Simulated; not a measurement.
# What PBE and CCSD(T) cost for CH7AlFNSi

CH7AlFNSi (SMILES [CH3][Al]([NH2])[SiH2]F) has 12 atoms, and is taken here as neutral and with spin multiplicity 1. A run at the CCSD(T)/def2-TZVPP level (275 basis functions) took 2.8 min, on 4 threads of an Arm Neoverse V2.

Neighbour distances include: Al–Si 2.47 Å, Si–F 1.62 Å, Al–N 1.77 Å, Al–C 1.95 Å. Single points, run with an electronic-structure code. Hardware for each run: 4 threads of an Arm Neoverse V2.

| Method | Basis | Energy (hartree) | Correlation energy (hartree) | HOMO–LUMO gap (eV) | Dipole (D) | Wall time | Notes |
| --- | --- | --- | --- | --- | --- | --- | --- |
| PBE-D4 | def2-TZVPP (275 functions) | −728.53746 | – | 4.32 | 2.68 | 2.6 s | also forces |
| r²SCAN-D4 | def2-TZVPP (275 functions) | −728.89401 | – | 4.80 | 2.69 | 5.0 s | also forces |
| B3LYP-D4 | def2-TZVPP (275 functions) | −729.10994 | – | 5.88 | 2.72 | 4.6 s | also forces |
| PBE0-D4 | def2-TZVPP (275 functions) | −728.60119 | – | 6.24 | – | 2.9 s |  |
| ωB97X-V | def2-TZVPP (275 functions) | −728.89449 | – | 10.45 | – | 8.5 s |  |
| B2PLYP | def2-TZVPP (275 functions) | −728.67135 | – | – | – | 5.5 s | 13 frozen orbitals |
| MP2 | def2-QZVPP (521 functions) | −727.83127 | −0.90947 | – | – | 20 s | 13 frozen orbitals |
| CCSD(T) | def2-TZVPP (275 functions) | −727.81572 | −0.92008 | – | – | 2.8 min | 13 frozen orbitals |

At the same numerical settings on the same kind of machine, r²SCAN-D4/def2-TZVPP took about 2.0 times as long as PBE-D4/def2-TZVPP, and B3LYP-D4/def2-TZVPP about 1.8 times. No ratio to PBE-D4/def2-TZVPP is drawn for the other higher levels, since the runs differ in settings.

The CCSD(T)/def2-TZVPP run was launched with `dft run in.yaml --threads 4 --pin off --events-out ev --progress --plain --max-ram 10444MiB`.

Times are wall-clock times, each measured once on a shared host, where other jobs can slow it. The times of the program are those of a development build of December 2026. Unless noted, its times include a search for a lower state from other starts. The results hold for the settings shown, and need not be converged.
